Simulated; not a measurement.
# CH3FOS at 2 levels of theory: results, times and hardware

CH3FOS (SMILES CS(=O)F) has 7 atoms, and is taken here as neutral and with spin multiplicity 1. A run at the r²SCAN-D4/def2-SVP level (75 basis functions) finished in 1.4 s, on 1 thread of an Arm Neoverse V2. Every run below took under ten seconds.

Neighbour distances: S–F 1.70 Å, S–O 1.43 Å, C–S 1.84 Å, C–H 1.08 Å. Single points, computed with an electronic-structure code. Each run used 1 thread of an Arm Neoverse V2.

| Method | Basis | Energy (hartree) | Wall time | Notes |
| --- | --- | --- | --- | --- |
| r²SCAN-D4 | def2-SVP (75 functions) | −612.69473 | 1.4 s | no search from other starts |
| HF | STO-3G (27 functions) | −603.99208 | 0.59 s |  |

No ratio is drawn from the two times, since the runs differ in settings.

The r²SCAN-D4/def2-SVP run was launched with `dft run input.yaml --threads 1 --pin off --max-ram 2610MiB --events-out events.jsonl --progress --plain --runs-dir runs`.

Each time is the wall time of a single run on a host shared with other jobs, which makes it rough. The program was a development build of December 2026, and later builds may differ in speed. Unless noted, its times include a search for a lower state from other starts. The results hold for the settings shown, and need not be converged.
